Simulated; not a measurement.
# What PBE and PBE0 cost for Ge2Te

Ge2Te has 3 atoms, and is taken here with a charge of −1 and with spin multiplicity 2. A run at the PBE0-D4/def2-TZVPD level (167 basis functions) finished in 3.6 s, on 4 threads of an Intel Xeon Platinum 8488C (Sapphire Rapids), building on an earlier run. Every run below took under ten seconds.

Neighbour distances: Ge–Te 2.55 Å, Ge–Ge 2.55 Å. Single points, run with an electronic-structure code. Settings: def2-TZVPD (167 functions); unrestricted; no search from other starts; core potential; started from an earlier run. Each one ran with 4 threads of an Intel Xeon Platinum 8488C (Sapphire Rapids).

| Method | Energy (hartree) | Wall time |
| --- | --- | --- |
| PBE-D4 | −4421.51924 | 1.9 s |
| r²SCAN-D4 | −4422.22728 | 3.8 s |
| PBE0-D4 | −4421.63224 | 3.6 s |

No ratio to PBE-D4 is drawn for r²SCAN-D4 or PBE0-D4, because of a start from an earlier run. The highest filled level lies above zero in at least one run, where the extra charge is then held only by the finite basis.

The PBE0-D4 run was launched with `dft run in.yaml --threads 4 --pin off --events-out ev --progress --plain --max-ram 3916MiB`.

Times are wall-clock times, each measured once on a shared host, where other jobs can slow it. The program was a development build of December 2026, and later builds may differ in speed. The results hold for the settings shown, and need not be converged.
